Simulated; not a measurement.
# What wPBEh and PBE0 cost for HfH4S3O

HfH4S3O has 9 atoms, and is taken here with a charge of −1 and with spin multiplicity 2. A run at the PBE0/def2-TZVPD level (257 basis functions) took 21 s, on 2 threads of an Arm Neoverse V2. Every run below took under a minute.

Neighbour distances: Hf–S 2.44 to 2.45 Å, Hf–O 1.90 Å, S–H 1.35 to 1.36 Å, O–H 0.96 Å. Single point, run with an electronic-structure code. Settings: def2-TZVPD (257 functions); unrestricted; no search from other starts; core potential. PBE0 took 21 s on 2 threads of an Arm Neoverse V2. Result: energy −1320.01520 hartree.

Another geometry was used too. Neighbour distances: Hf–S 2.44 Å, Hf–O 1.89 Å, S–H 1.35 Å, O–H 0.95 Å. Single point, run with an electronic-structure code. Settings: def2-SVP (120 functions); unrestricted; core potential. wPBEh took 16 s on 4 threads of an Arm Neoverse V1. Result: energy −1319.54320 hartree.

The PBE0/def2-TZVPD run was launched with `dft run input.yaml --threads 2 --pin off --max-ram 5220MiB --events-out events.jsonl --progress --plain --runs-dir runs`.

Times are wall-clock times, each measured once on a shared host, where other jobs can slow it. The program was a development build of December 2026, and later builds may differ in speed. Unless noted, its times include a search for a lower state from other starts. Results belong to these settings; their convergence is not shown here.
